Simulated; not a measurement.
# How long does HSE06 take for K2SrCl4?

The system is a crystal of composition K2SrCl4. A run at the HSE06 level (7 atoms, 4×4×4 k mesh) needed 2.6 min, on 4 threads of an Arm Neoverse V1. Every run below took under five minutes.

Cell: 7 atoms, space group R-3m, edges of 9.305 Å, angles of 32.8°, 29.99 Å³ per atom. Single points with forces, stress and bands on a path, run with an electronic-structure code. Settings: no spin polarisation. Hardware for each run: 4 threads of an Arm Neoverse V1.

| Method | Basis | k mesh | Gap (eV) | Pressure (GPa) | Largest force (eV/Å) | Wall time |
| --- | --- | --- | --- | --- | --- | --- |
| PBE | PAW, 420 eV | 6×6×6 | 4.96 | 0.8 | 0.030 | 7.2 s |
| r²SCAN | PAW, 500 eV | 6×6×6 | 5.65 | 0.0 | 0.005 | 11 s |
| HSE06 | PAW, 420 eV | 4×4×4 | 6.24 | 0.4 | 0.033 | 2.6 min |
| PBE0 | PAW, 420 eV | 4×4×4 | 6.98 | 0.3 | 0.036 | 2.7 min |

No ratio to PBE is drawn for r²SCAN, HSE06 or PBE0, since the runs differ in settings.

Starting cell: 7 atoms, space group R-3m, edges of 9.450 Å, angles of 32.6°, 31.14 Å³ per atom. Relaxation of cell and atoms, computed with an electronic-structure code. Settings: plane waves to 500 eV with PAW; a 6×6×6 k mesh; no spin polarisation. r²SCAN took 37 s on 4 threads of an Arm Neoverse V1. Result: relaxed volume 29.99 Å³/atom, gap 5.65 eV.

The HSE06 run was launched with `dft run input.yaml --threads 4 --pin off --max-ram 5529MiB --backend cpu --events-out ev --progress --plain --runs-dir out`.

Each time is the wall time of a single run on a shared host, where other jobs can slow it. The times of the program are those of a development build of December 2026. Gaps are read on the k mesh, which can miss the band edges. Results belong to these settings; their convergence is not shown here.
